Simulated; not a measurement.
# C3H5BrGeN2 at 3 levels of theory: results, times and hardware

C3H5BrGeN2 (SMILES [GeH3][c]1nc(Br)c[nH]1) has 12 atoms, and is taken here as neutral and with spin multiplicity 1. A run at the CCSD(T)/def2-SVP level (159 basis functions) took 2.7 min, on 2 threads of an Intel Xeon at 2.5 GHz (Skylake/Cascade Lake). Every run below took under five minutes.

Neighbour distances include: C–Br 1.88 Å, Ge–C 1.94 Å, C–N 1.33 to 1.37 Å, C–C 1.38 Å. Single points, computed with an electronic-structure code. Each run used 2 threads of an Intel Xeon at 2.5 GHz (Skylake/Cascade Lake).

| Method | Basis | Energy (hartree) | Correlation energy (hartree) | Wall time | Notes |
| --- | --- | --- | --- | --- | --- |
| MP2 | def2-TZVPP (321 functions) | −4874.66780 | −1.41405 | 47 s | 23 frozen orbitals |
| CCSD(T) | def2-SVP (159 functions) | −4873.67041 | −1.24963 | 2.7 min | 23 frozen orbitals |

No ratio is drawn from the two times, since the runs differ in settings.

Another geometry was used too. Neighbour distances include: C–Br 1.87 Å, Ge–C 1.93 Å, C–N 1.31 to 1.36 Å, C–C 1.37 Å. Single point, computed with an electronic-structure code. Settings: def2-SVP (159 functions); no search from other starts. r²SCAN-D4 took 6.9 s on 2 threads of an Intel Xeon at 2.5 GHz (Skylake/Cascade Lake). Result: energy −4877.09699 hartree, HOMO–LUMO gap 4.98 eV.

The CCSD(T)/def2-SVP run was launched with `dft run input.yaml --threads 2 --pin off --max-ram 5220MiB --events-out events.jsonl --progress --plain --runs-dir runs`.

Times are wall-clock times, each measured once on a host shared with other jobs, which makes it rough. The times of the program are those of a development build of December 2026. Unless noted, its times include a search for a lower state from other starts. Results belong to these settings; their convergence is not shown here.
